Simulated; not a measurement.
# How long does HSE06 take for CdSn22O48?

The system is a supercell of composition CdSn22O48 with a charge of −1 per cell. A run at the HSE06 level (71 atoms, 1×1×1 shifted k mesh) finished in 3.5 min, on one NVIDIA H100 GPU and 4 threads of an AMD EPYC 7R13 (Zen 3). Every run below took under five minutes.

Cell: 71 atoms, edges of 9.538, 9.538 and 9.636 Å, angles of 90°, 12.35 Å³ per atom. Single point with forces, populations and analysis of states, computed with an electronic-structure code. Settings: plane waves to 420 eV with PAW; a 1×1×1 shifted k mesh; spin-polarised; symmetry off. HSE06 took 3.5 min on one NVIDIA H100 GPU and 4 threads of an AMD EPYC 7R13 (Zen 3). Result: gap 0.47 eV, largest force 1.819 eV/Å, net moment 5.00 μB.

The forces show that the atoms are well away from equilibrium.

Starting cell: 71 atoms, edges of 9.538, 9.538 and 9.636 Å, angles of 90°, 12.35 Å³ per atom. Its atoms' positions may differ from those above. Relaxation of the atoms, computed with an electronic-structure code. Further output: populations. Settings: plane waves to 420 eV with PAW; a 1×1×1 shifted k mesh; spin-polarised; symmetry off. PBEsol took 55 s on one NVIDIA H100 GPU and 4 threads of an AMD EPYC 7R13 (Zen 3). Result: gap 0.09 eV, net moment 5.00 μB.

The HSE06 run was launched with `dft run in.yaml --threads 4 --pin off --max-ram 61750MiB --runs-dir r --events-out ev --progress --plain --backend cuda --devices 0, --max-vram 37GiB`.

Each time is the wall time of a single run on a host shared with other jobs, which makes it rough. Other jobs may have used the GPU too. The program was a development build of December 2026, and later builds may differ in speed. With spin, its times can include a search for a lower state. Gaps lie between the cell's highest filled and lowest empty level on the k mesh. Results belong to these settings; their convergence is not shown here.
